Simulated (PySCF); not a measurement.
# What CAM-B3LYP and PBE0 cost for C5H10OSi

C5H10OSi (SMILES C=CC=CCO[SiH3]) has 17 atoms, and is taken here as neutral and with spin multiplicity 1. An NMR calculation at the PBE0/pcSseg-1 level (176 basis functions) finished in 16 s in PySCF, on 1 thread of an Arm Neoverse V2. Every run below took under a minute.

Neighbour distances include: Si–O 1.67 Å, C–O 1.41 Å, C–C 1.34 to 1.49 Å, Si–H 1.49 to 1.50 Å. NMR calculations, computed with PySCF 2.14.0 (with in-house routines). Settings: pcSseg-1 (176 functions); density fitting. Each one ran with 1 thread of an Arm Neoverse V2.

| Method | Mean C shielding (ppm) | Mean H shielding (ppm) | HOMO–LUMO gap (eV) | Wall time | Notes |
| --- | --- | --- | --- | --- | --- |
| CAM-B3LYP | 55.9 | 26.17 | 8.13 | 22 s |  |
| PBE0 | 59.7 | 25.89 | 5.79 | 16 s | continuum solvent, water |

No ratio is drawn from the two times, since the runs differ in settings.

Each time is the wall time of a single run on a host shared with other jobs, which makes it rough. The results hold for the settings shown, and need not be converged.
